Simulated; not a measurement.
What PBEsol and r²SCAN cost for BeSiAs2

The system is a crystal of composition BeSiAs2. A relaxation of cell and atoms at the r²SCAN+rVV10 level (4 atoms, 8×8×8 k mesh) took 39 s, on 2 threads of an Intel Xeon 6975P-C (Granite Rapids).

Starting cell: 4 atoms, space group R-3m, edges of 7.693 Å, angles of 24.3°, 16.90 Å³ per atom. Relaxation of cell and atoms, run with an electronic-structure code. Further output: fields on a grid. Settings: plane waves to 500 eV with PAW; an 8×8×8 k mesh; no spin polarisation. r²SCAN+rVV10 took 39 s on 2 threads of an Intel Xeon 6975P-C (Granite Rapids). Result: relaxed volume 17.21 Å³/atom, no gap.

Starting cell: 8 atoms, space group P1, edges of 6.372, 6.416 and 12.865 Å, angles of 32.2°, 32° and 32.2°, 16.54 Å³ per atom. Relaxation of cell and atoms, computed with an electronic-structure code. Further output: fields on a grid. Settings: plane waves to 420 eV with PAW; a 6×6×4 k mesh; no spin polarisation. PBEsol took 4.1 min on 2 threads of an Arm Neoverse V1. Result: relaxed volume 15.55 Å³/atom, no gap.

The r²SCAN+rVV10 run was launched with:
    dft run input.yaml --threads 2 --pin off --max-ram 2211MiB --backend cpu --events-out ev --progress --plain --runs-dir out

Each time is the wall time of a single run on a host shared with other jobs, which makes it rough. The times of the program are those of a development build of December 2026. Results belong to these settings; their convergence is not shown here.
